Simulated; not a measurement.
# The cost of calculations on Ta7AsO19

The system is a supercell of composition Ta7AsO19 with a charge of +1 per cell. A run at the HSE06 level (27 atoms, 1×1×1 shifted k mesh) finished in 96 s, on 8 threads of an Arm Neoverse V1, building on an earlier run.

Cell: 27 atoms, edges of 12.505, 6.727 and 13.272 Å, angles of 68.6°, 30.1° and 81.3°, 18.07 Å³ per atom. Single points with forces, run with an electronic-structure code. Settings: a 1×1×1 shifted k mesh; spin-polarised; total moment held. Hardware for each run: 8 threads of an Arm Neoverse V1.

| Method | Basis | Gap (eV) | Largest force (eV/Å) | Net moment (μB) | Wall time | Notes |
| --- | --- | --- | --- | --- | --- | --- |
| PBEsol | PAW (an earlier set), 550 eV | 0.71 | 0.028 | 1.00 | 9.9 s |  |
| r²SCAN | PAW (an earlier set), 500 eV | 1.26 | 0.475 | 1.00 | 19 s |  |
| HSE06 | PAW (an earlier set), 420 eV | 2.18 | 0.833 | 1.00 | 96 s | started from an earlier run; also populations, field gradients and analysis of states |

No ratio to PBEsol is drawn for r²SCAN or HSE06, since the runs differ in settings.

The HSE06 run was launched with `dft run input.yaml --threads 8 --pin off --max-ram 19783MiB --backend cpu --events-out ev --progress --plain --runs-dir out`.

Times are wall-clock times, each measured once on a host shared with other jobs, which makes it rough. The times of the program are those of a development build of December 2026. With spin, its times can include a search for a lower state. Gaps lie between the cell's highest filled and lowest empty level on the k mesh. The 1×1×1 mesh is coarse, and a denser one would cost more. The results hold for the settings shown, and need not be converged.
